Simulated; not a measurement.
# BSiOF2 at 2 levels of theory: results, times and hardware

BSiOF2 (SMILES O=[Si]=[B-](F)F) has 5 atoms, and is taken here with a charge of −1 and with spin multiplicity 1. A run at the r²SCAN-D4/def2-SVPD level (113 basis functions) needed 1.3 s, on 2 threads of an Arm Neoverse V2. Every run below took under ten seconds.

Neighbour distances: Si–O 1.54 Å, B–Si 1.88 Å, B–F 1.42 Å. Single points, run with an electronic-structure code. Each one ran with 2 threads of an Arm Neoverse V2.

| Method | Basis | Energy (hartree) | Wall time | Notes |
| --- | --- | --- | --- | --- |
| r²SCAN-D4 | def2-SVPD (113 functions) | −588.90849 | 1.3 s | no search from other starts |
| HF | STO-3G (29 functions) | −579.71186 | 0.08 s |  |

No ratio is drawn from the two times, since the runs differ in settings.

The r²SCAN-D4/def2-SVPD run was launched with `dft run input.yaml --threads 2 --pin off --max-ram 4350MiB --events-out events.jsonl --progress --plain --runs-dir runs`.

Each time is the wall time of a single run on a host shared with other jobs, which makes it rough. The times of the program are those of a development build of December 2026. Unless noted, its times include a search for a lower state from other starts. Results belong to these settings; their convergence is not shown here.
